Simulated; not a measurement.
# The cost of calculations on C2H6Cl2FHfN

C2H6Cl2FHfN has 13 atoms, and is taken here with a charge of +1 and with spin multiplicity 2. A run at the CCSD(T)/def2-TZVPP level (348 basis functions) needed 3.0 min, on one NVIDIA H100 GPU and 2 threads of an AMD EPYC 7R13 (Zen 3). Every run below took under five minutes.

Neighbour distances include: Hf–Cl 2.36 Å, Hf–F 1.90 Å, Hf–N 1.99 Å, Hf–C 2.93 to 3.12 Å. Single points, run with an electronic-structure code. Settings: unrestricted; core potential. Each run used one NVIDIA H100 GPU and 2 threads of an AMD EPYC 7R13 (Zen 3).

| Method | Basis | Energy (hartree) | Correlation energy (hartree) | Wall time | Notes |
| --- | --- | --- | --- | --- | --- |
| PBE-D4 | def2-TZVPP (348 functions) | −1202.31917 | – | 13 s |  |
| r²SCAN-D4 | def2-TZVPP (348 functions) | −1202.78457 | – | 9.0 s |  |
| B3LYP-D4 | def2-TZVPP (348 functions) | −1202.99809 | – | 6.0 s |  |
| PBE0-D4 | def2-TZVPP (348 functions) | −1202.36578 | – | 6.0 s |  |
| ωB97M-V | def2-TZVPP (348 functions) | −1202.71109 | – | 10 s |  |
| B2PLYP | def2-TZVPP (348 functions) | −1202.39471 | – | 6.0 s | 14 frozen orbitals |
| MP2 | def2-QZVPP (629 functions) | −1201.36421 | −1.60095 | 11 s | 14 frozen orbitals |
| CCSD(T) | def2-TZVPP (348 functions) | −1201.30535 | −1.57946 | 3.0 min | 14 frozen orbitals |

No ratio to PBE-D4/def2-TZVPP is drawn for the higher levels, because of different settings or searches for a lower state.

The CCSD(T)/def2-TZVPP run was launched with `dft run in.yaml --threads 2 --pin off --events-out ev --progress --plain --max-ram 22528MiB --backend cuda --devices 0, --max-vram 18GiB`.

Each time is the wall time of a single run on a host shared with other jobs, which makes it rough. Other jobs may have used the GPU too. The times of the program are those of a development build of December 2026. Unless noted, its times include a search for a lower state from other starts. Results belong to these settings; their convergence is not shown here.
